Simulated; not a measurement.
# CH5ClGeOSi at 3 levels of theory: results, times and hardware

CH5ClGeOSi (SMILES O=C[SiH2][GeH2][Cl]) has 10 atoms, and is taken here as neutral and with spin multiplicity 1. A run at the CCSD(T)/def2-SVP level (121 basis functions) took 41 s, on 2 threads of an AMD EPYC (Zen 3). Every run below took under a minute.

Neighbour distances include: Ge–Cl 2.20 Å, Ge–Si 2.39 Å, Si–C 1.95 Å, C–O 1.22 Å. Single points, computed with an electronic-structure code. Each one ran with 2 threads of an AMD EPYC (Zen 3).

| Method | Basis | Energy (hartree) | Correlation energy (hartree) | Wall time | Notes |
| --- | --- | --- | --- | --- | --- |
| MP2 | def2-TZVPP (264 functions) | −2940.48287 | −0.94995 | 23 s | 21 frozen orbitals |
| CCSD(T) | def2-SVP (121 functions) | −2939.70734 | −0.83774 | 41 s | 21 frozen orbitals |

No cost ratio is given, since the runs differ in settings.

Another geometry was used too. Neighbour distances include: Ge–Cl 2.11 Å, Ge–Si 2.36 Å, Si–C 1.92 Å, C–O 1.21 Å. Single point, computed with an electronic-structure code. Settings: def2-SVP (121 functions); no search from other starts. r²SCAN-D4 took 4.8 s on 2 threads of an AMD EPYC (Zen 3). Result: energy −2942.33538 hartree, HOMO–LUMO gap 3.41 eV.

The CCSD(T)/def2-SVP run was launched with `dft run input.yaml --threads 2 --pin off --max-ram 5220MiB --events-out events.jsonl --progress --plain --runs-dir runs`.

Each time is the wall time of a single run on a shared host, where other jobs can slow it. The program was a development build of December 2026, and later builds may differ in speed. Unless noted, its times include a search for a lower state from other starts. Results belong to these settings; their convergence is not shown here.
